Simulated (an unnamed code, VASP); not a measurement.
# The cost of calculations on Co2C

The system is a crystal of composition Co2C. A relaxation of cell and atoms at the r²SCAN level (3 atoms, 16×16×16 k mesh) finished in 3.0 min in the unnamed code, on 1 thread of an Intel Xeon Platinum 8259CL (Cascade Lake).

Starting cell: 3 atoms, space group Fm-3m, edges of 3.323 Å, angles of 60°, 8.65 Å³ per atom. Relaxation of cell and atoms, computed with the unnamed code. Further output: populations. Settings: plane waves to 500 eV with PAW; a 16×16×16 k mesh; spin-polarised. r²SCAN took 3.0 min on 1 thread of an Intel Xeon Platinum 8259CL (Cascade Lake). Result: relaxed volume 8.68 Å³/atom, no gap, net moment 0.78 μB.

Another cell: 3 atoms, space group Fm-3m, edges of 3.371 Å, angles of 60°, 9.03 Å³ per atom. Single point with fields on a grid, computed with VASP 6.6.1. Settings: plane waves to 600 eV with PAW (C, Co); a 12×12×12 k mesh; no spin polarisation; LDA, with 1 MPI rank on an Intel Xeon Platinum 8481C (Sapphire Rapids). Result: no gap, pressure −22.3 GPa.

The r²SCAN run was launched with `dft run input.yaml --threads 1 --pin off --max-ram 2560MiB --backend cpu --events-out ev --progress --plain --runs-dir out`.

Times are wall-clock times, each measured once on a shared host, where other jobs can slow it. The unnamed code was a development build of December 2026, and later builds may differ in speed. With spin, its times can include a search for a lower state. Some runs may not have reached the lowest state. Results belong to these settings; their convergence is not shown here.
